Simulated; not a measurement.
How long does CCSD(T) take for CH2BSi?

CH2BSi (SMILES BC#[Si]) has 5 atoms, and is taken here as neutral and with spin multiplicity 2. A run at the CCSD(T)/def2-TZVPP level (132 basis functions) needed 26 s, on 2 threads of an Arm Neoverse V1. Every run below took under a minute.

Neighbour distances: Si–C 1.70 Å, B–C 1.45 Å, B–H 1.20 Å. Single points, computed with an electronic-structure code. Settings: def2-TZVPP (132 functions); unrestricted. Each run used 2 threads of an Arm Neoverse V1.

Method     Energy (hartree)  Correlation energy (hartree)  Wall time  Notes
PBE-D4     −353.30783        –                             3.0 s
r²SCAN-D4  −353.47810        –                             4.8 s
B3LYP-D4   −353.58393        –                             3.0 s
PBE0-D4    −353.33805        –                             3.0 s
ωB97M-V    −353.49837        –                             13 s
CCSD(T)    −352.93655        −0.37376                      26 s       7 frozen orbitals

No ratio to PBE-D4 is drawn for the higher levels, because of different settings or searches for a lower state.

The CCSD(T) run was launched with:
    dft run in.yaml --threads 2 --pin off --events-out ev --progress --plain --max-ram 4352MiB

Each time is the wall time of a single run on a host shared with other jobs, which makes it rough. The times of the program are those of a development build of December 2026. Unless noted, its times include a search for a lower state from other starts. The results hold for the settings shown, and need not be converged.
